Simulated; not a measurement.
# RbPd4N3 at 2 levels of theory: results, times and hardware

The system is a crystal of composition RbPd4N3. A run at the r²SCAN level (8 atoms, 8×8×4 k mesh) took 41 s, on 1 thread of an Intel Xeon 6975P-C (Granite Rapids). Every run below took under a minute.

Cell: 8 atoms, space group Cmmm, edges of 4.230, 4.230 and 9.713 Å, angles of 90°, 90° and 98.5°, 21.48 Å³ per atom. Single points with forces and stress, computed with an electronic-structure code. Settings: no spin polarisation. Hardware for each run: 1 thread of an Intel Xeon 6975P-C (Granite Rapids).

| Method | Basis | k mesh | Gap (eV) | Pressure (GPa) | Largest force (eV/Å) | Wall time |
| --- | --- | --- | --- | --- | --- | --- |
| PBE | PAW, 420 eV | 6×6×2 | none | 0.1 | 0.125 | 8.5 s |
| r²SCAN | PAW, 500 eV | 8×8×4 | none | −2.1 | 1.083 | 41 s |

No ratio is drawn from the two times, since the runs differ in settings.

The r²SCAN run was launched with `dft run input.yaml --threads 1 --pin off --max-ram 2560MiB --backend cpu --events-out ev --progress --plain --runs-dir out`.

Each time is the wall time of a single run on a host shared with other jobs, which makes it rough. The program was a development build of December 2026, and later builds may differ in speed. The results hold for the settings shown, and need not be converged.
